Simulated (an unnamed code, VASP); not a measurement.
# InGa2N3 at 2 levels of theory: results, times and hardware

The system is a crystal of composition InGa2N3. A relaxation of cell and atoms at the r²SCAN+rVV10 level (6 atoms, 12×12×4 k mesh) took 40 min in VASP, with 1 MPI rank on an AMD EPYC (Zen 5).

Starting cell: 6 atoms, space group P-3m1, edges of 3.085, 3.085 and 7.596 Å, angles of 90°, 90° and 120°, 10.44 Å³ per atom. Relaxation of cell and atoms, run with VASP 6.6.1. Settings: plane waves to 600 eV with PAW (Ga_d, In_d, N); a 12×12×4 k mesh; no spin polarisation. r²SCAN+rVV10 took 40 min with 1 MPI rank on an AMD EPYC (Zen 5). Result: relaxed volume 10.42 Å³/atom, gap 1.04 eV.

The time of r²SCAN+rVV10 includes a first step with PBE, which took 2.2 min.

Starting cell: 6 atoms, space group P1, edges of 3.116, 3.049 and 7.653 Å, angles of 89.9°, 88.5° and 120.7°, 10.41 Å³ per atom. Relaxation of cell and atoms, run with the unnamed code. Further output: fields on a grid. Settings: plane waves to 420 eV with PAW; a 6×6×2 k mesh; no spin polarisation; PBEsol. Result: relaxed volume 10.43 Å³/atom, gap 0.45 eV.

Each step of the r²SCAN+rVV10 run was launched with `mpirun -np 1 vasp_std > vasp.out`.

Each time is the wall time of a single run on a host shared with other jobs, which makes it rough. Gaps are read on the k mesh, which can miss the band edges. Results belong to these settings; their convergence is not shown here.
